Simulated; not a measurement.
Timings for C2H7ClOSSn: PBE, CCSD(T) and more

C2H7ClOSSn (SMILES C[O][Sn]([CH3])([SH])[Cl]) has 13 atoms, and is taken here as neutral and with spin multiplicity 1. A run at the CCSD(T)/def2-TZVPP level (325 basis functions) needed 15 s, on one NVIDIA H100 GPU and 2 threads of an AMD EPYC 7R13 (Zen 3). Every run below took under a minute.

Neighbour distances include: Sn–Cl 2.34 Å, Sn–S 2.38 Å, Sn–O 1.95 Å, Sn–C 2.12 Å. Single points, run with an electronic-structure code. Settings: core potential. Hardware for each run: one NVIDIA H100 GPU and 2 threads of an AMD EPYC 7R13 (Zen 3).

Method     Basis                       Energy (hartree)  Correlation energy (hartree)  HOMO–LUMO gap (eV)  Dipole (D)  Wall time  Notes
PBE-D4     def2-TZVPP (325 functions)  −1227.97794       –                             4.19                2.35        7.5 s      also forces
r²SCAN-D4  def2-TZVPP (325 functions)  −1228.46478       –                             4.76                2.43        7.0 s      also forces
B3LYP-D4   def2-TZVPP (325 functions)  −1228.65248       –                             5.95                2.40        7.5 s      also forces
PBE0-D4    def2-TZVPP (325 functions)  −1228.06927       –                             6.52                –           6.5 s
ωB97X-V    def2-TZVPP (325 functions)  −1228.33009       –                             11.03               –           7.0 s
B2PLYP     def2-TZVPP (325 functions)  −1227.93156       –                             –                   –           6.0 s      17 frozen orbitals
MP2        def2-QZVPP (603 functions)  −1226.84315       −1.57249                      –                   –           8.0 s      17 frozen orbitals
CCSD(T)    def2-TZVPP (325 functions)  −1226.61898       −1.38253                      –                   –           15 s       17 frozen orbitals

No ratio to PBE-D4/def2-TZVPP is drawn for the higher levels, because of different settings or a GPU on a shared host.

The CCSD(T)/def2-TZVPP run was launched with:
    dft run in.yaml --threads 2 --pin off --events-out ev --progress --plain --max-ram 22528MiB --backend cuda --devices 0, --max-vram 18GiB

Times are wall-clock times, each measured once on a shared host, where other jobs can slow it. Other jobs may have used the GPU too. The times of the program are those of a development build of December 2026. Unless noted, its times include a search for a lower state from other starts. Results belong to these settings; their convergence is not shown here.
